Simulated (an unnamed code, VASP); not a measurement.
# The cost of calculations on K2PbO2

The system is a crystal of composition K2PbO2. A relaxation of cell and atoms at the r²SCAN+rVV10 level (5 atoms, 8×8×8 k mesh) finished in 1.9 min in the unnamed code, on 2 threads of an Arm Neoverse V2.

Starting cell: 5 atoms, space group Immm, edges of 6.039 Å, angles of 147°, 112.7° and 77°, 21.71 Å³ per atom. Relaxation of cell and atoms, run with the unnamed code. Further output: fields on a grid. Settings: plane waves to 500 eV with PAW; an 8×8×8 k mesh; no spin polarisation. r²SCAN+rVV10 took 1.9 min on 2 threads of an Arm Neoverse V2. Result: relaxed volume 21.17 Å³/atom, gap 0.41 eV.

Starting cell: 5 atoms, space group Immm, edges of 6.297 Å, angles of 146.6°, 112.7° and 77.3°, 24.88 Å³ per atom. Relaxation of cell and atoms, run with VASP 6.6.1. Settings: plane waves to 600 eV with PAW (K_sv, O, Pb_d); a 6×6×6 k mesh; no spin polarisation. PBEsol result: relaxed volume 21.62 Å³/atom, gap 0.32 eV.

The r²SCAN+rVV10 run was launched with `dft run input.yaml --threads 2 --pin off --max-ram 2211MiB --backend cpu --events-out ev --progress --plain --runs-dir out`.

Times are wall-clock times, each measured once on a shared host, where other jobs can slow it. The times of the unnamed code are those of a development build of December 2026. Gaps are read on the k mesh, which can miss the band edges. Results belong to these settings; their convergence is not shown here.
